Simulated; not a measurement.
# How long does r²SCAN take for CH4CaFN?

CH4CaFN (SMILES N[CH2][Ca][F]) has 8 atoms, and is taken here as neutral and with spin multiplicity 1. A run at the r²SCAN-D4/def2-SVP level (86 basis functions) took 1.9 s, on 2 threads of an Arm Neoverse V1. Every run below took under ten seconds.

Neighbour distances include: Ca–F 1.87 Å, Ca–C 2.37 Å, C–N 1.44 Å, N–H 1.01 Å. Single points, computed with an electronic-structure code. Hardware for each run: 2 threads of an Arm Neoverse V1.

| Method | Basis | Energy (hartree) | Wall time | Notes |
| --- | --- | --- | --- | --- |
| r²SCAN-D4 | def2-SVP (86 functions) | −872.34631 | 1.9 s | no search from other starts |
| HF | STO-3G (32 functions) | −861.28128 | 0.16 s |  |

No cost ratio is given, since the runs differ in settings.

The r²SCAN-D4/def2-SVP run was launched with `dft run input.yaml --threads 2 --pin off --max-ram 4350MiB --events-out events.jsonl --progress --plain --runs-dir runs`.

Times are wall-clock times, each measured once on a shared host, where other jobs can slow it. The times of the program are those of a development build of December 2026. Unless noted, its times include a search for a lower state from other starts. The results hold for the settings shown, and need not be converged.
